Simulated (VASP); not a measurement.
What PBE and r²SCAN cost for Si6C2H6

The system is a slab of composition Si6C2H6. A relaxation of the atoms at the r²SCAN level (14 atoms, 6×6×1 k mesh) took 13 min in VASP, with 4 MPI ranks on an AMD EPYC 9R45 (Zen 5).

Starting cell: 14 atoms, edges of 3.840, 3.840 and 23.635 Å, angles of 90°, 90° and 120°. Relaxations of the atoms, run with VASP 6.6.1. Settings: plane waves to 520 eV with PAW (C, H, Si); a 6×6×1 k mesh; no spin polarisation.

Method      Gap (eV)  Wall time  Hardware
LDA         0.89      3.3 min    4 MPI ranks, Intel Xeon Platinum 8375C (Ice Lake)
PBE-D3(BJ)  1.03      2.7 min    4 MPI ranks, Intel Xeon Platinum 8488C (Sapphire Rapids)
r²SCAN      1.25      13 min     4 MPI ranks, AMD EPYC 9R45 (Zen 5)

No ratio to PBE-D3(BJ) is drawn for r²SCAN, since the runs differ in hardware and settings. From PBE-D3(BJ) to r²SCAN the gap goes from 1.03 to 1.25 eV.

The r²SCAN run was launched with:
    mpirun -np 4 vasp_std > vasp.out

Times are wall-clock times, each measured once on a shared host, where other jobs can slow it. Gaps lie between the cell's highest filled and lowest empty level on the k mesh. The results hold for the settings shown, and need not be converged.
